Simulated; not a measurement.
# The cost of calculations on NiSi23O48

The system is a supercell of composition NiSi23O48 with a charge of −1 per cell. A run at the HSE06 level (72 atoms, 1×1×1 shifted k mesh) took 24 s, on one NVIDIA GB200 GPU and 8 threads of an Arm Neoverse V2.

Cell: 72 atoms, edges of 9.902, 9.902 and 10.886 Å, angles of 90°, 90° and 120°, 12.84 Å³ per atom. Single point with forces, populations and analysis of states, run with an electronic-structure code. Settings: plane waves to 420 eV with PAW; a 1×1×1 shifted k mesh; spin-polarised; symmetry off. HSE06 took 24 s on one NVIDIA GB200 GPU and 8 threads of an Arm Neoverse V2. Result: gap 3.97 eV, largest force 0.529 eV/Å, net moment 3.00 μB.

The forces show that the atoms are well away from equilibrium.

Starting cell: 72 atoms, edges of 9.902, 9.902 and 10.886 Å, angles of 90°, 90° and 120°, 12.84 Å³ per atom. Its atoms' positions may differ from those above. Relaxation of the atoms, computed with an electronic-structure code. Further output: populations. Settings: plane waves to 420 eV with PAW; a 1×1×1 shifted k mesh; spin-polarised; symmetry off. PBEsol took 7.2 s on one NVIDIA GB200 GPU and 8 threads of an Arm Neoverse V2. Result: gap 1.00 eV, net moment 3.00 μB.

The HSE06 run was launched with `dft run in.yaml --threads 8 --pin off --max-ram 118750MiB --runs-dir r --events-out ev --progress --plain --backend cuda --devices 0, --max-vram 170GiB`.

Each time is the wall time of a single run on a shared host, where other jobs can slow it. Other jobs may have used the GPU too. The times of the program are those of a development build of December 2026. With spin, its times can include a search for a lower state. Gaps lie between the cell's highest filled and lowest empty level on the k mesh. The 1×1×1 mesh is coarse, and a denser one would cost more. The results hold for the settings shown, and need not be converged.
